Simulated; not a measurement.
CH3AlF2Ga at 3 levels of theory: results, times and hardware

CH3AlF2Ga (SMILES [CH3][Al]([F])[Ga+][F]) has 8 atoms, and is taken here with a charge of +1 and with spin multiplicity 1. A run at the CCSD(T)/def2-SVP level (107 basis functions) finished in 9.6 s, on 2 threads of an Intel Xeon Platinum 8259CL (Cascade Lake). Every run below took under ten seconds.

Neighbour distances include: Ga–Al 2.63 Å, Ga–F 1.71 Å, Al–F 1.64 Å, Al–C 1.91 Å. Single points, run with an electronic-structure code. Each one ran with 2 threads of an Intel Xeon Platinum 8259CL (Cascade Lake).

Method   Basis                       Energy (hartree)  Correlation energy (hartree)  Wall time  Notes
MP2      def2-TZVPP (225 functions)  −2404.60593       −0.94170                      6.3 s      17 frozen orbitals
CCSD(T)  def2-SVP (107 functions)    −2403.82236       −0.79733                      9.6 s      17 frozen orbitals

No cost ratio is given, since the runs differ in settings.

Another geometry was used too. Neighbour distances include: Ga–Al 2.79 Å, Ga–F 1.74 Å, Al–F 1.63 Å, Al–C 1.95 Å. Single point, computed with an electronic-structure code. Settings: def2-SVP (107 functions); no search from other starts. r²SCAN-D4 took 1.6 s on 2 threads of an Intel Xeon Platinum 8259CL (Cascade Lake). Result: energy −2406.07840 hartree, HOMO–LUMO gap 4.53 eV.

The CCSD(T)/def2-SVP run was launched with:
    dft run input.yaml --threads 2 --pin off --max-ram 4350MiB --events-out events.jsonl --progress --plain --runs-dir runs

Times are wall-clock times, each measured once on a host shared with other jobs, which makes it rough. The program was a development build of December 2026, and later builds may differ in speed. Unless noted, its times include a search for a lower state from other starts. The results hold for the settings shown, and need not be converged.
